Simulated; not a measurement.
What r²SCAN and MP2 cost for Si2OClF

Si2OClF (SMILES O=[Si](F)[Si]Cl) has 5 atoms, and is taken here as neutral and with spin multiplicity 1. A run at the MP2/def2-TZVPP level (188 basis functions) needed 15 s, on 1 thread of an AMD EPYC (Zen 3). Every run below took under a minute.

Neighbour distances: Si–Cl 2.11 Å, Si–Si 2.43 Å, Si–F 1.62 Å, Si–O 1.53 Å. Single points, run with an electronic-structure code. Hardware for each run: 1 thread of an AMD EPYC (Zen 3).

Method   Basis                       Energy (hartree)  Correlation energy (hartree)  HOMO–LUMO gap (eV)  Dipole (D)  Wall time  Notes
PBE0     def2-TZVPD (212 functions)  −1213.87237       –                             3.47                4.24        25 s       also forces
MP2      def2-TZVPP (188 functions)  −1212.72110       −0.87649                      –                   –           15 s       17 frozen orbitals
CCSD(T)  def2-SVP (82 functions)     −1211.95278       −0.71501                      –                   –           13 s       17 frozen orbitals

No ratio to PBE0/def2-TZVPD is drawn for MP2/def2-TZVPP or CCSD(T)/def2-SVP, since the runs differ in settings.

Another geometry was used too. Neighbour distances: Si–Cl 2.06 Å, Si–Si 2.29 Å, Si–F 1.63 Å, Si–O 1.51 Å. Single point, computed with an electronic-structure code. Settings: def2-SVP (82 functions); no search from other starts. r²SCAN-D4 took 4.8 s on 1 thread of an AMD EPYC (Zen 3). Result: energy −1213.67505 hartree, HOMO–LUMO gap 1.56 eV.

The MP2/def2-TZVPP run was launched with:
    dft run input.yaml --threads 1 --pin off --max-ram 2610MiB --events-out events.jsonl --progress --plain --runs-dir runs

Each time is the wall time of a single run on a shared host, where other jobs can slow it. The times of the program are those of a development build of December 2026. Unless noted, its times include a search for a lower state from other starts. Results belong to these settings; their convergence is not shown here.
